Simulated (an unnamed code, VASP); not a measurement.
# Ga7AlAs8 at 2 levels of theory: results, times and hardware

The system is a periodic cell of composition Ga7AlAs8. A run at the HSE06 level (64 atoms, 1×1×1 shifted k mesh) finished in 37 s in the unnamed code, on one NVIDIA GB200 GPU and 8 threads of an Arm Neoverse V2.

Cell: 64 atoms, edges of 11.323 Å, angles of 90°, 22.68 Å³ per atom. Single point with forces, populations and analysis of states, run with the unnamed code. Settings: plane waves to 420 eV with PAW; a 1×1×1 shifted k mesh; no spin polarisation; symmetry off. HSE06 took 37 s on one NVIDIA GB200 GPU and 8 threads of an Arm Neoverse V2. Result: gap 2.27 eV, largest force 0.060 eV/Å.

The cell is the same as above. Single point with forces, stress and fields on a grid, computed with VASP 6.6.1. Settings: plane waves to 500 eV with PAW (Al, As, Ga_d); a 1×1×1 shifted k mesh; no spin polarisation; symmetry off. PBEsol result: gap 1.37 eV, pressure 0.2 GPa, largest force 0.024 eV/Å.

The HSE06 run was launched with `dft run in.yaml --threads 8 --pin off --max-ram 118750MiB --runs-dir r --events-out ev --progress --plain --backend cuda --devices 0, --max-vram 170GiB`.

Times are wall-clock times, each measured once on a host shared with other jobs, which makes it rough. Other jobs may have used the GPU too. The unnamed code was a development build of December 2026, and later builds may differ in speed. Gaps are read on the k mesh, which can miss the band edges. Results belong to these settings; their convergence is not shown here.
